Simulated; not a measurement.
C2Cl3N at 13 levels of theory: results, times and hardware

C2Cl3N (SMILES N#CC(Cl)(Cl)Cl) has 6 atoms, and is taken here as neutral and with spin multiplicity 1. A run at the CCSD(T)/def2-QZVPP level (381 basis functions) took 25 s, on one NVIDIA H100 GPU and 2 threads of an AMD EPYC 7R13 (Zen 3). Every run below took under five minutes.

Neighbour distances: C–Cl 1.77 Å, C–N 1.15 Å, C–C 1.46 Å. Single points, run with an electronic-structure code.

Method        Basis                       Energy (hartree)  Correlation energy (hartree)  HOMO–LUMO gap (eV)  Dipole (D)  Wall time  Hardware                                            Notes
BLYP-D4       def2-TZVPP (219 functions)  −1511.58598       –                             5.33                –           2.2 s      2 threads, AMD EPYC 7R13 (Zen 3)
revPBE-D4     def2-TZVPP (219 functions)  −1511.34683       –                             5.41                –           2.2 s      2 threads, AMD EPYC 7R13 (Zen 3)
B97M-V        def2-TZVPP (219 functions)  −1511.23899       –                             6.08                –           8.5 s      2 threads, AMD EPYC 7R13 (Zen 3)
r²SCAN-D4     def2-TZVPP (219 functions)  −1511.44232       –                             5.85                2.28        4.8 s      2 threads, AMD EPYC 7R13 (Zen 3)                    also forces
CAM-B3LYP-D4  def2-TZVPP (219 functions)  −1511.58550       –                             10.55               –           5.0 s      2 threads, AMD EPYC 7R13 (Zen 3)
HSE06-D4      def2-TZVPP (219 functions)  −1510.97479       –                             7.13                –           4.7 s      2 threads, AMD EPYC 7R13 (Zen 3)
PBE0-D4       def2-TZVPP (219 functions)  −1511.00454       –                             7.92                –           4.1 s      2 threads, AMD EPYC 7R13 (Zen 3)
PBE-QIDH      def2-TZVPP (219 functions)  −1510.72505       –                             –                   –           6.5 s      2 threads, AMD EPYC 7R13 (Zen 3)                    18 frozen orbitals
RPA@PBE       def2-TZVPP (219 functions)  −1510.31773       −1.67516                      –                   –           6.0 s      2 threads, AMD EPYC 7R13 (Zen 3)                    18 frozen orbitals
CCSD(T)       def2-TZVPP (219 functions)  −1509.87424       −1.16173                      –                   –           6.5 s      1 × NVIDIA H100 + 2 threads, AMD EPYC 7R13 (Zen 3)  18 frozen orbitals
CCSD(T)       def2-QZVPP (381 functions)  −1510.00629       −1.25081                      –                   –           25 s       1 × NVIDIA H100 + 2 threads, AMD EPYC 7R13 (Zen 3)  18 frozen orbitals

With matching settings and hardware, B97M-V/def2-TZVPP took about 3.8 times as long as BLYP-D4/def2-TZVPP, PBE0-D4/def2-TZVPP about 1.9 times and PBE-QIDH/def2-TZVPP about 2.9 times. No ratio to BLYP-D4/def2-TZVPP is drawn for some of the others, because of different hardware or settings or possibly different loads on the hosts.

Neighbour distances at the start: C–Cl 1.79 Å, C–N 1.17 Å, C–C 1.46 Å. Geometry optimisations, computed with an electronic-structure code.

Method     Basis                       Energy (hartree)  Dipole (D)  Wall time  Hardware                                                 Notes
PBE-D4     def2-SVP (96 functions)     −1510.27446       2.07        2.8 s      4 threads, Intel Xeon Platinum 8488C (Sapphire Rapids)
r²SCAN-D4  def2-TZVPP (219 functions)  −1511.44262       2.24        14 s       4 threads, AMD EPYC 9R45 (Zen 5)
B3LYP-D4   def2-TZVPP (219 functions)  −1511.65655       2.26        13 s       4 threads, AMD EPYC 9R45 (Zen 5)
B2PLYP     def2-TZVPP (219 functions)  −1511.11641       –           3.8 min    4 threads, Intel Xeon at 2.5 GHz (Skylake/Cascade Lake)  18 frozen orbitals

No ratio to PBE-D4/def2-SVP is drawn for r²SCAN-D4/def2-TZVPP, B3LYP-D4/def2-TZVPP or B2PLYP/def2-TZVPP, since the runs differ in hardware and settings.

The CCSD(T)/def2-QZVPP run was launched with:
    dft run in.yaml --threads 2 --pin off --events-out ev --progress --plain --max-ram 22528MiB --backend cuda --devices 0, --max-vram 18GiB

Each time is the wall time of a single run on a host shared with other jobs, which makes it rough. Other jobs may have used the GPU too. The program was a development build of December 2026, and later builds may differ in speed. Unless noted, its times include a search for a lower state from other starts. The results hold for the settings shown, and need not be converged.
